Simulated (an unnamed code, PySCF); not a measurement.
# C4H8Se at 4 levels of theory: results, times and hardware

C4H8Se (SMILES CCCC=[Se]) has 13 atoms, and is taken here as neutral and with spin multiplicity 1. A run at the CCSD(T)/def2-SVP level (128 basis functions) needed 26 s in the unnamed code, on 2 threads of an Intel Xeon at 2.7 GHz.

Neighbour distances: C–Se 1.77 Å, C–C 1.50 to 1.53 Å, C–H 1.10 to 1.11 Å. Single points, run with the unnamed code. Hardware for each run: 2 threads of an Intel Xeon at 2.7 GHz.
- MP2 (def2-TZVPP, 284 functions; 13 frozen orbitals): 13 s; energy −2556.95827 hartree, correlation energy −0.95822 hartree
- CCSD(T) (def2-SVP, 128 functions; 13 frozen orbitals): 26 s; energy −2556.41448 hartree, correlation energy −0.88179 hartree

No ratio is drawn from the two times, since the runs differ in settings.

Another geometry was used too. Neighbour distances: C–Se 1.75 Å, C–C 1.48 to 1.52 Å, C–H 1.09 to 1.10 Å. TDDFT calculation with polarisability, run with PySCF 2.14.0 (with in-house routines). Settings: def2-SVPD (185 functions); density fitting; PBE0 (6 singlets and 2 triplets). Result: lowest singlet excitation 2.12 eV, HOMO–LUMO gap 3.80 eV.

Neighbour distances: C–Se 1.75 Å, C–C 1.48 to 1.52 Å, C–H 1.09 to 1.10 Å. Single point, run with the unnamed code. Settings: def2-SVP (128 functions); no search from other starts. r²SCAN-D4 took 2.0 s on 2 threads of an Intel Xeon at 2.7 GHz. Result: energy −2558.25395 hartree.

The CCSD(T)/def2-SVP run was launched with `dft run input.yaml --threads 2 --pin off --max-ram 4350MiB --events-out events.jsonl --progress --plain --runs-dir runs`.

Times are wall-clock times, each measured once on a shared host, where other jobs can slow it. The unnamed code was a development build of December 2026, and later builds may differ in speed. Unless noted, its times include a search for a lower state from other starts. Results belong to these settings; their convergence is not shown here.
